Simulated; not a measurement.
The cost of calculations on Al15CN16

The system is a supercell of composition Al15CN16. A run at the HSE06 level (32 atoms, 1×1×1 shifted k mesh) finished in 47 s, on one NVIDIA H100 GPU and 2 threads of an AMD EPYC 7R13 (Zen 3), building on an earlier run. Every run below took under a minute.

Cell: 32 atoms, edges of 6.260, 6.260 and 10.036 Å, angles of 90°, 90° and 120°, 10.65 Å³ per atom. Single points with forces, run with an electronic-structure code. Settings: a 1×1×1 shifted k mesh; spin-polarised; total moment held. Hardware for each run: one NVIDIA H100 GPU and 2 threads of an AMD EPYC 7R13 (Zen 3).

Method  Basis        Gap (eV)  Largest force (eV/Å)  Net moment (μB)  Wall time  Notes
PBE     PAW, 550 eV  1.43      0.015                 1.00             26 s
r²SCAN  PAW, 500 eV  2.38      0.340                 1.00             19 s
HSE06   PAW, 420 eV  3.03      0.171                 1.00             47 s       started from an earlier run; also populations, field gradients and analysis of states

No ratio to PBE is drawn for r²SCAN or HSE06, since the runs differ in settings.

Times are wall-clock times, each measured once on a host shared with other jobs, which makes it rough. Other jobs may have used the GPU too. The times of the program are those of a development build of December 2026. With spin, its times can include a search for a lower state. Gaps lie between the cell's highest filled and lowest empty level on the k mesh. The 1×1×1 mesh is coarse, and a denser one would cost more. Results belong to these settings; their convergence is not shown here.
